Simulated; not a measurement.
# What RPBE and ωB97M-V cost for C6H4BF7O2

C6H4BF7O2 has 20 atoms, and is taken here with a charge of −1 and with spin multiplicity 2. A run at the ωB97M-V/6-31++G** level (312 basis functions) finished in 5.5 s, on one NVIDIA H100 GPU and 11 threads of an AMD EPYC 7R13 (Zen 3). Every run below took under a minute.

Neighbour distances include: C–F 1.33 Å, B–F 1.37 Å, C–O 1.26 Å, B–O 1.55 Å. Single points, computed with an electronic-structure code. Settings: unrestricted. Each run used one NVIDIA H100 GPU and 11 threads of an AMD EPYC 7R13 (Zen 3).
- RPBE-D4 (def2-TZVP, 520 functions; also forces): 5.5 s; energy −1105.88457 hartree
- B3LYP5 (def2-TZVP, 520 functions; also forces): 15 s; energy −1105.43995 hartree
- ωB97M-V (6-31++G**, 312 functions; scalar-relativistic): 5.5 s; energy −1105.97066 hartree

No ratio to RPBE-D4/def2-TZVP is drawn for B3LYP5/def2-TZVP or ωB97M-V/6-31++G**, since the runs differ in settings.

The ωB97M-V/6-31++G** run was launched with `dft run in.yaml --threads 11 --pin off --events-out ev --progress --plain --max-ram 174080MiB --backend cuda --devices 0, --max-vram 75GiB`.

Times are wall-clock times, each measured once on a shared host, where other jobs can slow it. The program was a development build of December 2026, and later builds may differ in speed. Unless noted, its times include a search for a lower state from other starts. Results belong to these settings; their convergence is not shown here.
